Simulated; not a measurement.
# Timings for C2H6AlFOSi: PBE, CCSD(T) and more

C2H6AlFOSi has 12 atoms, and is taken here as neutral and with spin multiplicity 1. A run at the CCSD(T)/def2-TZVPP level (292 basis functions) finished in 5.5 min, on 4 threads of an Arm Neoverse V1. Every run below took under ten minutes.

Neighbour distances include: Si–F 1.60 Å, Al–O 1.99 Å, Si–C 1.81 to 1.94 Å, Al–C 2.03 Å. Single points, run with an electronic-structure code. Each one ran with 4 threads of an Arm Neoverse V1.

| Method | Basis | Energy (hartree) | Correlation energy (hartree) | HOMO–LUMO gap (eV) | Dipole (D) | Wall time | Notes |
| --- | --- | --- | --- | --- | --- | --- | --- |
| PBE-D4 | def2-TZVPP (292 functions) | −786.44398 | – | 2.39 | 2.42 | 3.6 s | also forces |
| r²SCAN-D4 | def2-TZVPP (292 functions) | −786.83282 | – | 2.80 | 2.62 | 7.5 s | also forces |
| PBE0-D4 | def2-TZVPP (292 functions) | −786.50430 | – | 4.67 | – | 4.4 s |  |
| ωB97M-V | def2-TZVPP (292 functions) | −786.88872 | – | 9.16 | 2.83 | 18 s | also forces |
| ωB97X-V | def2-TZVPP (292 functions) | −786.84380 | – | 9.45 | – | 12 s |  |
| B2PLYP | def2-TZVPP (292 functions) | −786.59926 | – | – | – | 8.5 s | 14 frozen orbitals |
| MP2 | def2-QZVPP (548 functions) | −785.70164 | −1.08502 | – | – | 35 s | 14 frozen orbitals |
| CCSD(T) | def2-TZVPP (292 functions) | −785.67707 | −1.08875 | – | – | 5.5 min | 14 frozen orbitals |

At the same numerical settings on the same kind of machine, r²SCAN-D4/def2-TZVPP took about 2.1 times as long as PBE-D4/def2-TZVPP, and ωB97M-V/def2-TZVPP about 5.0 times. No ratio to PBE-D4/def2-TZVPP is drawn for the other higher levels, since the runs differ in settings.

The CCSD(T)/def2-TZVPP run was launched with `dft run in.yaml --threads 4 --pin off --events-out ev --progress --plain --max-ram 10444MiB`.

Times are wall-clock times, each measured once on a host shared with other jobs, which makes it rough. The program was a development build of December 2026, and later builds may differ in speed. Unless noted, its times include a search for a lower state from other starts. Results belong to these settings; their convergence is not shown here.
